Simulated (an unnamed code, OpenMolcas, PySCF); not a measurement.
# C3H9In at 14 levels of theory: results, times and hardware

C3H9In has 13 atoms, and is taken here as neutral and with spin multiplicity 1. A run at the CCSD(T)/def2-QZVPP level (516 basis functions) finished in 79 s in the unnamed code, on one NVIDIA H100 GPU and 2 threads of an AMD EPYC 7R13 (Zen 3).

Neighbour distances: In–C 2.17 Å, C–H 1.10 Å. Single points, run with the unnamed code. Settings: core potential. Each one ran with one NVIDIA H100 GPU and 2 threads of an AMD EPYC 7R13 (Zen 3).

| Method | Basis | Energy (hartree) | Dipole (D) | Wall time | Notes |
| --- | --- | --- | --- | --- | --- |
| PBE-D4 | def2-TZVPP | −309.72953 | 0.01 | 1.7 s | also forces |
| r²SCAN-D4 | def2-TZVPP | −309.89328 | 0.01 | 2.2 s | also forces |
| B3LYP-D4 | def2-TZVPP | −309.99250 | 0.01 | 1.8 s | also forces |
| PBE0-D4 | def2-TZVPP | −309.75280 | 0.01 | 1.9 s | also forces |
| ωB97M-V | def2-TZVPP | −309.76332 | 0.01 | 2.6 s | also forces |
| PBE-QIDH | def2-TZVPP | −309.52769 | – | 2.0 s |  |
| MP2 | def2-TZVPP | −308.91882 | – | 1.4 s |  |
| CCSD(T) | def2-TZVPP | −308.98710 | – | 4.3 s |  |
| CCSD(T) | def2-QZVPP (516 functions) | −309.19075 | – | 79 s |  |

No ratio to PBE-D4/def2-TZVPP is drawn for the higher levels, because of different settings or a GPU on a shared host.

Another geometry was used too. Neighbour distances: In–C 2.16 Å, C–H 1.09 Å. Single points, run with the unnamed code. Settings: def2-SVP (113 functions); core potential. Hardware for each run: 1 thread of an Arm Neoverse V1.

| Method | Energy (hartree) | Correlation energy (hartree) | HOMO–LUMO gap (eV) | Wall time | Notes |
| --- | --- | --- | --- | --- | --- |
| PBE | −309.56879 | – | 4.27 | 12 s |  |
| HF | −307.93432 | – | 11.41 | 6.6 s |  |
| RPA@PBE | −308.82652 | −0.92931 | – | 31 s | 7 frozen orbitals |

No ratio to PBE is drawn for RPA@PBE, since the runs differ in settings.

The geometry is the same as just above. Single points, computed with OpenMolcas 26.06. Settings: def2-SVP (113 functions); core potential. Hardware for each run: 1 thread of an Intel Xeon 6975P-C (Granite Rapids).

| Method | Energy (hartree) | Correlation energy (hartree) | HOMO–LUMO gap (eV) | Dipole (D) | Notes |
| --- | --- | --- | --- | --- | --- |
| PBE | −309.56879 | – | 4.27 | 0.02 | also forces |
| r²SCAN | −309.73904 | – | 4.78 | 0.02 | also forces |
| HF | −307.93432 | – | 11.41 | 0.01 | also forces |
| PBE0 | −309.60108 | – | 6.19 | 0.02 | also forces |
| B2PLYP | −309.32019 | – | – | – | 7 frozen orbitals |
| MP2 | −308.47151 | −0.53719 | – | – | 7 frozen orbitals |
| CCSD(T) | −308.54627 | −0.61195 | – | – | 7 frozen orbitals; Cholesky decomposition |

Neighbour distances: In–C 2.16 Å, C–H 1.09 Å. Single points, computed with PySCF 2.14.0. Settings: density fitting; core potential. Each one ran with 2 threads of an Intel Xeon 6975P-C (Granite Rapids).

| Method | Basis | Energy (hartree) | Correlation energy (hartree) | HOMO–LUMO gap (eV) | Dipole (D) | Notes |
| --- | --- | --- | --- | --- | --- | --- |
| PBE-D4 | def2-TZVPP (269 functions) | −309.72933 | – | 4.28 | 0.02 |  |
| r²SCAN-D4 | def2-TZVPP (269 functions) | −309.89390 | – | 4.78 | 0.02 |  |
| PBE0-D4 | def2-TZVPP (269 functions) | −309.75347 | – | 6.16 | 0.02 |  |
| B2PLYP | def2-TZVPP (269 functions) | −309.56541 | – | – | – | 7 frozen orbitals |
| MP2 | def2-TZVPP (269 functions) | −308.91978 | −0.84382 | – | – | 7 frozen orbitals |
| CCSD(T) | def2-TZVP (197 functions) | −308.96067 | −0.88795 | – | – | 7 frozen orbitals |

The CCSD(T)/def2-TZVP run was launched with `python input.py`.

Times are wall-clock times, each measured once on a host shared with other jobs, which makes it rough. Other jobs may have used the GPU too. The unnamed code was a development build of December 2026, and later builds may differ in speed. Unless noted, its times include a search for a lower state from other starts. The results hold for the settings shown, and need not be converged.
